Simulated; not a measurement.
# Timings for CH6BClSn: revPBE and B97

CH6BClSn (SMILES C[BH][SnH2][Cl]) has 10 atoms, and is taken here as neutral and with spin multiplicity 3, which need not be its ground state. A run at the B97/def2-mTZVP level (114 basis functions) needed 53 s, on 4 threads of an Intel Xeon 6975P-C (Granite Rapids).

Neighbour distances include: Sn–Cl 2.35 Å, B–Sn 2.25 Å, B–C 1.55 Å, Sn–H 1.71 Å. Single point with forces, computed with an electronic-structure code. Settings: def2-mTZVP (114 functions); unrestricted; scalar-relativistic; core potential. B97 took 53 s on 4 threads of an Intel Xeon 6975P-C (Granite Rapids). Result: energy −742.19058 hartree, dipole 2.53 D.

Another geometry was used too. Neighbour distances include: Sn–Cl 2.35 Å, B–Sn 1.89 Å, B–C 1.68 Å, Sn–H 1.72 Å. No bond of normal length joins CH5BClSn and H, which come within 2.17 Å. The geometry need not be a minimum. Single point, computed with an electronic-structure code. Settings: x2c-TZVPPall (248 functions); unrestricted. revPBE took 6.0 s on 4 threads of an Intel Xeon 6975P-C (Granite Rapids). Result: energy −6704.36373 hartree.

The B97/def2-mTZVP run was launched with `dft run in.yaml --threads 4 --pin off --events-out ev --progress --plain --max-ram 10444MiB`.

Each time is the wall time of a single run on a shared host, where other jobs can slow it. The program was a development build of December 2026, and later builds may differ in speed. Unless noted, its times include a search for a lower state from other starts. Results belong to these settings; their convergence is not shown here.
